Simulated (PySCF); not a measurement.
CH6GeOSi at 5 levels of theory: results, times and hardware

CH6GeOSi (SMILES O=C[SiH2][GeH3]) has 10 atoms, and is taken here as neutral and with spin multiplicity 1. An NMR calculation at the B3LYP/pcSseg-2 level (262 basis functions) finished in 36 s in PySCF, on 1 thread of an Arm Neoverse V2.

Neighbour distances include: Ge–Si 2.38 Å, Si–C 1.94 Å, C–O 1.21 Å, Ge–H 1.54 Å. NMR calculations, computed with PySCF 2.14.0 (with in-house routines). Settings: pcSseg-2 (262 functions); density fitting. Each one ran with 1 thread of an Arm Neoverse V2.

Method   Mean C shielding (ppm)  Mean H shielding (ppm)  HOMO–LUMO gap (eV)  Wall time
BP86     −70.0                   25.73                   2.91                37 s
PBE      −71.3                   25.68                   2.88                38 s
B3LYP    −71.2                   26.07                   5.01                36 s
LC-ωPBE  −70.8                   26.09                   10.61               55 s
PBE0     −66.3                   25.88                   5.48                39 s

With matching settings and hardware, B3LYP took about as long as PBE. No ratio to PBE is drawn for PBE0, because of possibly different loads on the hosts.

Times are wall-clock times, each measured once on a shared host, where other jobs can slow it. Results belong to these settings; their convergence is not shown here.
